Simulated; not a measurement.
# The cost of calculations on C2H7BGe

C2H7BGe (SMILES CB[CH2][GeH]) has 11 atoms, and is taken here as neutral and with spin multiplicity 3, which need not be its ground state. A run at the PBE0/def2-TZVPD level (228 basis functions) finished in 28 s, on 2 threads of an AMD EPYC (Zen 3).

Neighbour distances include: Ge–C 2.04 Å, B–C 1.54 to 1.58 Å, Ge–H 1.61 Å, C–H 1.10 to 1.11 Å. Single point, run with an electronic-structure code. Settings: def2-TZVPD (228 functions); unrestricted. PBE0 took 28 s on 2 threads of an AMD EPYC (Zen 3). Result: energy −2181.81849 hartree.

Another geometry was used too. Neighbour distances include: Ge–C 2.04 Å, B–C 1.54 to 1.58 Å, Ge–H 1.63 Å, C–H 1.09 Å. Single point, run with an electronic-structure code. Settings: def2-SVP (109 functions); unrestricted; no search from other starts. r²SCAN-D4 took 9.7 s on 2 threads of an AMD EPYC (Zen 3). Result: energy −2181.76950 hartree.

The PBE0/def2-TZVPD run was launched with `dft run input.yaml --threads 2 --pin off --max-ram 4350MiB --events-out events.jsonl --progress --plain --runs-dir runs`.

Each time is the wall time of a single run on a host shared with other jobs, which makes it rough. The program was a development build of December 2026, and later builds may differ in speed. Unless noted, its times include a search for a lower state from other starts. The results hold for the settings shown, and need not be converged.
